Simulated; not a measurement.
NaP2HF2 at 2 levels of theory: results, times and hardware

NaP2HF2 has 6 atoms, and is taken here as neutral and with spin multiplicity 1. A run at the r²SCAN-D4/def2-SVP level (84 basis functions) took 2.9 s, on 1 thread of an Arm Neoverse V1.

Neighbour distances include: P–P 2.12 Å, Na–P 2.56 to 3.08 Å, P–F 1.67 to 1.75 Å, Na–F 2.19 Å. Single points, computed with an electronic-structure code. Hardware for each run: 1 thread of an Arm Neoverse V1.

Method     Basis                    Energy (hartree)  Wall time  Notes
r²SCAN-D4  def2-SVP (84 functions)  −1044.73456       2.9 s      no search from other starts
HF         STO-3G (38 functions)    −1030.29914       0.24 s

No ratio is drawn from the two times, since the runs differ in settings.

The r²SCAN-D4/def2-SVP run was launched with:
    dft run input.yaml --threads 1 --pin off --max-ram 2610MiB --events-out events.jsonl --progress --plain --runs-dir runs

Each time is the wall time of a single run on a host shared with other jobs, which makes it rough. The times of the program are those of a development build of December 2026. Unless noted, its times include a search for a lower state from other starts. Results belong to these settings; their convergence is not shown here.
